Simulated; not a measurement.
# Timings for C3H12O3Si2: HF and PBE0

C3H12O3Si2 has 20 atoms, and is taken here as neutral and with spin multiplicity 1. A geometry optimisation at the PBE0-D4/STO-3G level (60 basis functions) took 3.3 min, on 1 thread of an Intel Xeon Platinum 8488C (Sapphire Rapids). Every run below took under five minutes.

Neighbour distances at the start include: Si–Si 2.22 Å, Si–O 1.68 Å, C–O 1.42 Å, Si–H 1.46 Å. Geometry optimisations, run with an electronic-structure code. Settings: STO-3G (60 functions).
- HF: 1.8 min on 1 thread of an Arm Neoverse N1; energy −912.02825 hartree, dipole 3.06 D
- PBE0-D4: 3.3 min on 1 thread of an Intel Xeon Platinum 8488C (Sapphire Rapids); energy −914.43387 hartree, dipole 2.74 D

No cost ratio is given, since the runs differ in hardware.

The PBE0-D4 run was launched with `dft run input.yaml --threads 1 --pin off --max-ram 2048MiB --backend cpu --events-out ev --progress --plain --runs-dir out`.

Times are wall-clock times, each measured once on a host shared with other jobs, which makes it rough. The times of the program are those of a development build of December 2026. Unless noted, its times include a search for a lower state from other starts. The results hold for the settings shown, and need not be converged.
